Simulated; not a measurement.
The cost of calculations on Ga5P4H16

Ga5P4H16 has 25 atoms, and is taken here with a charge of −1 and with spin multiplicity 1. A run at the CCSD(T)/def2-SVP level (312 basis functions) needed 29 s, on one NVIDIA H100 GPU and 2 threads of an AMD EPYC 7R13 (Zen 3), building on an earlier run.

Neighbour distances: Ga–P 2.39 to 2.44 Å, Ga–H 1.59 Å, P–H 1.43 to 1.44 Å. Single points, run with an electronic-structure code. Settings: no search from other starts. Each one ran with one NVIDIA H100 GPU and 2 threads of an AMD EPYC 7R13 (Zen 3).

Method     Basis                      Energy (hartree)  Correlation energy (hartree)  HOMO–LUMO gap (eV)  Wall time  Notes
PBE-D4     def2-SVP (312 functions)   −10995.76980      –                             4.58                9.5 s      started from an earlier run
r²SCAN-D4  def2-TZVP (484 functions)  −10999.42960      –                             4.70                18 s       density fitting; started from an earlier run
HF         STO-3G (142 functions)     −10861.62069      –                             13.43               10 s
PBE0-D4    def2-SVP (312 functions)   −10996.12041      –                             6.44                11 s       started from an earlier run
B2PLYP     def2-TZVP (484 functions)  −10997.18925      –                             –                   12 s       65 frozen orbitals; density fitting; started from an earlier run
MP2        def2-TZVP (484 functions)  −10990.54792      −1.82021                      –                   9.0 s      65 frozen orbitals; started from an earlier run
RPA@PBE    def2-TZVP (484 functions)  −10991.54578      −3.04232                      –                   13 s       65 frozen orbitals; started from an earlier run
CCSD(T)    def2-SVP (312 functions)   −10988.79658      −1.77465                      –                   29 s       65 frozen orbitals; started from an earlier run

No ratio to PBE-D4/def2-SVP is drawn for the higher levels, because of different settings or a start from an earlier run.

The CCSD(T)/def2-SVP run was launched with:
    dft run in.yaml --threads 2 --pin off --events-out ev --progress --plain --max-ram 32768MiB --backend cuda --devices 0, --max-vram 18GiB

Each time is the wall time of a single run on a shared host, where other jobs can slow it. Other jobs may have used the GPU too. The program was a development build of December 2026, and later builds may differ in speed. Results belong to these settings; their convergence is not shown here.
